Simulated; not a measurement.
# The cost of calculations on MnNiO3

The system is a crystal of composition MnNiO3. A relaxation of cell and atoms at the r²SCAN level (10 atoms, 6×6×6 k mesh) needed 7.4 min, on 2 threads of an Intel Xeon at 2.7 GHz. Every run below took under ten minutes.

Starting cell: 10 atoms, space group R-3, edges of 5.341 Å, angles of 54.7°, 9.45 Å³ per atom. Relaxations of cell and atoms, run with an electronic-structure code. Settings: spin-polarised.

| Method | Basis | k mesh | Relaxed volume (Å³/atom) | Gap (eV) | Net moment (μB) | Wall time | Hardware | Notes |
| --- | --- | --- | --- | --- | --- | --- | --- | --- |
| PBE | PAW, 420 eV | 6×6×6 | 9.44 | 0.86 | 2.00 | 66 s | 4 threads, Arm Neoverse V1 | also populations |
| PBEsol | PAW, 420 eV | 7×7×7 | 9.01 | 0.81 | 2.00 | 2.0 min | 4 threads, Intel Xeon Platinum 8488C (Sapphire Rapids) | also fields on a grid |
| r²SCAN | PAW, 500 eV | 6×6×6 | 9.29 | 1.75 | 2.00 | 7.4 min | 2 threads, Intel Xeon at 2.7 GHz | also populations |

No ratio to PBE is drawn for r²SCAN, since the runs differ in hardware and settings.

The r²SCAN run was launched with `dft run input.yaml --threads 2 --pin off --max-ram 5120MiB --backend cpu --events-out ev --progress --plain --runs-dir out`.

Times are wall-clock times, each measured once on a shared host, where other jobs can slow it. The program was a development build of December 2026, and later builds may differ in speed. With spin, its times can include a search for a lower state. Gaps are read on the k mesh, which can miss the band edges. Some runs may not have reached the lowest state. The results hold for the settings shown, and need not be converged.
